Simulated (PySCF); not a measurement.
# The cost of calculations on C4H6ClNSi

C4H6ClNSi (SMILES CC(=CCl)[SiH2]C#N) has 13 atoms, and is taken here as neutral and with spin multiplicity 1. An NMR calculation at the PBE0/pcSseg-1 level (163 basis functions) finished in 18 s in PySCF, on 1 thread of an Arm Neoverse V1. Every run below took under a minute.

Neighbour distances include: C–Cl 1.73 Å, Si–C 1.87 to 1.89 Å, C–N 1.15 Å, C–C 1.33 to 1.50 Å. NMR calculations, computed with PySCF 2.14.0 (with in-house routines). Settings: pcSseg-1 (163 functions); density fitting. Hardware for each run: 1 thread of an Arm Neoverse V1.
- KT3: 17 s; mean C shielding 89.1 ppm, mean H shielding 28.08 ppm, HOMO–LUMO gap 4.82 eV
- PBE0 (also field gradients): 18 s; mean C shielding 81.8 ppm, mean H shielding 27.97 ppm, HOMO–LUMO gap 6.82 eV

No cost ratio is given, since the runs differ in settings.

Times are wall-clock times, each measured once on a host shared with other jobs, which makes it rough. The results hold for the settings shown, and need not be converged.
